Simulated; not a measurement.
What PBE and HSE06 cost for Al17O24

The system is a supercell of composition Al17O24 with a charge of +1 per cell. A run at the HSE06 level (41 atoms, 1×1×1 shifted k mesh) finished in 18 s, on 8 threads of an Arm Neoverse V2.

Cell: 41 atoms, edges of 5.181, 10.361 and 10.361 Å, angles of 55.3°, 8.54 Å³ per atom. Single points with forces, computed with an electronic-structure code. Settings: no spin polarisation. Hardware for each run: 8 threads of an Arm Neoverse V2.

Method  Basis                         k mesh         Gap (eV)  Largest force (eV/Å)  Wall time
LDA     PAW (an earlier set), 420 eV  1×1×1 shifted  2.84      0.281                 1.4 s
PBE     PAW (an earlier set), 420 eV  2×2×2 shifted  2.84      0.145                 3.8 s
r²SCAN  PAW (an earlier set), 500 eV  1×1×1 shifted  3.44      0.415                 3.0 s
HSE06   PAW (an earlier set), 420 eV  1×1×1 shifted  4.21      0.445                 18 s

At the same numerical settings on the same kind of machine, HSE06 took about 13 times as long as LDA. No ratio to LDA is drawn for r²SCAN, since the runs differ in settings. From LDA to HSE06 the gap goes from 2.84 to 4.21 eV.

The HSE06 run was launched with:
    dft run input.yaml --threads 8 --pin off --max-ram 19783MiB --backend cpu --events-out ev --progress --plain --runs-dir out

Each time is the wall time of a single run on a host shared with other jobs, which makes it rough. The program was a development build of December 2026, and later builds may differ in speed. Gaps lie between the cell's highest filled and lowest empty level on the k mesh. The 1×1×1 and 2×2×2 meshes are coarse, and a denser one would cost more. Results belong to these settings; their convergence is not shown here.
